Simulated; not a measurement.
# The cost of calculations on CH2NaOSn

CH2NaOSn has 6 atoms, and is taken here with a charge of −1 and with spin multiplicity 3, which need not be its ground state. A run at the r²SCAN-D4/def2-SVPD level (109 basis functions) took 5.4 s, on 2 threads of an Intel Xeon at 2.7 GHz.

Neighbour distances include: Na–Sn 3.35 Å, Sn–C 2.18 Å, Na–O 2.19 Å, Na–C 2.63 Å. No bond of normal length joins CHNaOSn and H, which come within 2.13 Å. Single points, run with an electronic-structure code. Settings: unrestricted. Each run used 2 threads of an Intel Xeon at 2.7 GHz.

| Method | Basis | Energy (hartree) | Wall time | Notes |
| --- | --- | --- | --- | --- |
| r²SCAN-D4 | def2-SVPD (109 functions) | −490.92290 | 5.4 s | no search from other starts; core potential |
| HF | STO-3G (48 functions) | −6235.22347 | 3.9 s |  |

No cost ratio is given, since the runs differ in settings.

The r²SCAN-D4/def2-SVPD run was launched with `dft run input.yaml --threads 2 --pin off --max-ram 4350MiB --events-out events.jsonl --progress --plain --runs-dir runs`.

Times are wall-clock times, each measured once on a shared host, where other jobs can slow it. The program was a development build of December 2026, and later builds may differ in speed. Unless noted, its times include a search for a lower state from other starts. The results hold for the settings shown, and need not be converged.
